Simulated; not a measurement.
# CH7NOSi at 8 levels of theory: results, times and hardware

CH7NOSi has 11 atoms, and is taken here with a charge of +1 and with spin multiplicity 2. A run at the CCSD(T)/cc-pVDZ level (95 basis functions) finished in 2.4 min, on 1 thread of an Arm Neoverse V2. Every run below took under five minutes.

Neighbour distances include: Si–O 1.65 Å, Si–N 1.72 Å, Si–C 1.86 Å, Si–H 1.49 Å. Single points, computed with an electronic-structure code. Settings: cc-pVDZ (95 functions); unrestricted. Each one ran with 1 thread of an Arm Neoverse V2.

| Method | Energy (hartree) | Correlation energy (hartree) | Wall time | Notes |
| --- | --- | --- | --- | --- |
| BLYP | −461.45220 | – | 16 s |  |
| PBE | −461.16200 | – | 16 s |  |
| r²SCAN | −461.40258 | – | 33 s |  |
| HF | −459.96095 | – | 5.7 s |  |
| B3LYP | −461.53526 | – | 20 s |  |
| PBE0 | −461.19794 | – | 21 s |  |
| MP2 | −460.52397 | −0.56303 | 6.3 s | 8 frozen orbitals |
| CCSD(T) | −460.59108 | −0.63013 | 2.4 min | 8 frozen orbitals |

No ratio to PBE is drawn for the higher levels, because of different settings or searches for a lower state. MP2 gives 89 % of the correlation energy of CCSD(T).

The CCSD(T) run was launched with `dft run run.yaml --threads 1 --pin off --max-ram 2610MiB --events-out events.jsonl --progress --plain --runs-dir runs`.

Each time is the wall time of a single run on a host shared with other jobs, which makes it rough. The program was a development build of December 2026, and later builds may differ in speed. Unless noted, its times include a search for a lower state from other starts. Results belong to these settings; their convergence is not shown here.
